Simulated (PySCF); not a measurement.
How long does CAM-B3LYP take for LaN3H6?

LaN3H6 has 10 atoms, and is taken here with a charge of +1 and with spin multiplicity 2. A run at the CAM-B3LYP-D3(BJ)/def2-TZVP level (169 basis functions) needed 12 s in PySCF, on 1 thread of an Arm Neoverse V2. Every run below took under a minute.

Neighbour distances: La–N 2.23 to 2.69 Å, La–H 2.91 to 2.92 Å, N–H 1.02 to 1.03 Å. Single points, computed with PySCF 2.14.0 (with in-house routines). Settings: unrestricted; density fitting; core potential. Each one ran with 1 thread of an Arm Neoverse V2.

Method            Basis                        Energy (hartree)  Wall time  Notes
BP86-D3(BJ)       ma-def2-SVP (120 functions)  −199.22919        14 s       also fields on a grid
CAM-B3LYP-D3(BJ)  def2-TZVP (169 functions)    −199.21858        12 s

No ratio is drawn from the two times, since the runs differ in settings.

Each time is the wall time of a single run on a shared host, where other jobs can slow it. Results belong to these settings; their convergence is not shown here.
